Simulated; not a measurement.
# BaPb at 2 levels of theory: results, times and hardware

The system is a crystal of composition BaPb. A relaxation of cell and atoms at the r²SCAN level (4 atoms, 12×12×6 k mesh) finished in 7.7 min, on 1 thread of a virtual AMD Turin (Zen 5). Every run below took under ten minutes.

Starting cell: 4 atoms, space group P6_3/mmc, edges of 5.079, 5.079 and 7.256 Å, angles of 90°, 90° and 120°, 40.52 Å³ per atom. Relaxations of cell and atoms, computed with an electronic-structure code. Settings: a 12×12×6 k mesh; no spin polarisation.
- PBE (plane waves to 420 eV with PAW): 2.2 min on 1 thread of an AMD EPYC 9R45 (Zen 5); relaxed volume 43.96 Å³/atom, no gap
- r²SCAN (plane waves to 500 eV with PAW): 7.7 min on 1 thread of a virtual AMD Turin (Zen 5); relaxed volume 43.62 Å³/atom, no gap

No ratio is drawn from the two times, since the runs differ in hardware and settings.

The r²SCAN run was launched with `dft run input.yaml --threads 1 --pin off --max-ram 3072MiB --backend cpu --events-out ev --progress --plain --runs-dir out`.

Each time is the wall time of a single run on a host shared with other jobs, which makes it rough. The times of the program are those of a development build of December 2026. The results hold for the settings shown, and need not be converged.
